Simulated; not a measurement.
# How long does CCSD(T) take for C2H3AlF?

C2H3AlF has 7 atoms, and is taken here with a charge of −1 and with spin multiplicity 1. A run at the CCSD(T)/def2-TZVPPD level (213 basis functions) needed 64 s, on 2 threads of an Arm Neoverse V2. Every run below took under five minutes.

Neighbour distances include: Al–F 1.70 Å, Al–C 1.86 to 2.25 Å, C–C 1.36 Å, Al–H 1.60 Å. Single points, computed with an electronic-structure code. Settings: def2-TZVPPD (213 functions). Each one ran with 2 threads of an Arm Neoverse V2.

| Method | Energy (hartree) | Correlation energy (hartree) | HOMO–LUMO gap (eV) | Wall time | Notes |
| --- | --- | --- | --- | --- | --- |
| PBE-D4 | −420.06456 | – | – | 2.0 s |  |
| r²SCAN-D4 | −420.28294 | – | – | 4.1 s |  |
| B3LYP-D4 | −420.43390 | – | – | 3.2 s |  |
| PBE0-D4 | −420.08911 | – | 3.87 | 2.7 s |  |
| ωB97M-V | −420.32100 | – | – | 9.5 s |  |
| CCSD(T) | −419.64120 | −0.72503 | – | 64 s | 8 frozen orbitals |

With matching settings and hardware, r²SCAN-D4 took about 2.1 times as long as PBE-D4, ωB97M-V about 4.8 times and CCSD(T) about 32 times.

The CCSD(T) run was launched with `dft run in.yaml --threads 2 --pin off --events-out ev --progress --plain --max-ram 4352MiB`.

Each time is the wall time of a single run on a host shared with other jobs, which makes it rough. The program was a development build of December 2026, and later builds may differ in speed. Unless noted, its times include a search for a lower state from other starts. The results hold for the settings shown, and need not be converged.
